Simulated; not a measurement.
# CH5BFSi: results and run times by method

CH5BFSi has 9 atoms, and is taken here with a charge of +1 and with spin multiplicity 1. A run at the CCSD(T)/def2-TZVPP level (205 basis functions) took 49 s, on 2 threads of an Intel Xeon Platinum 8175M (Skylake). Every run below took under a minute.

Neighbour distances include: Si–F 1.91 Å, Si–C 1.85 Å, B–Si 2.39 Å, B–F 1.44 Å. Single points, run with an electronic-structure code. Settings: def2-TZVPP (205 functions). Each run used 2 threads of an Intel Xeon Platinum 8175M (Skylake).

| Method | Energy (hartree) | Correlation energy (hartree) | HOMO–LUMO gap (eV) | Wall time | Notes |
| --- | --- | --- | --- | --- | --- |
| PBE-D4 | −454.77382 | – | – | 2.7 s |  |
| r²SCAN-D4 | −455.00938 | – | – | 4.4 s |  |
| B3LYP-D4 | −455.15765 | – | – | 3.9 s |  |
| PBE0-D4 | −454.81820 | – | 7.95 | 3.5 s |  |
| ωB97M-V | −455.03864 | – | – | 9.0 s |  |
| CCSD(T) | −454.36633 | −0.67583 | – | 49 s | 8 frozen orbitals |

On like hardware and at like settings, r²SCAN-D4 took about 1.7 times as long as PBE-D4, ωB97M-V about 3.4 times and CCSD(T) about 18 times.

The CCSD(T) run was launched with `dft run in.yaml --threads 2 --pin off --events-out ev --progress --plain --max-ram 4352MiB`.

Each time is the wall time of a single run on a host shared with other jobs, which makes it rough. The program was a development build of December 2026, and later builds may differ in speed. Unless noted, its times include a search for a lower state from other starts. The results hold for the settings shown, and need not be converged.
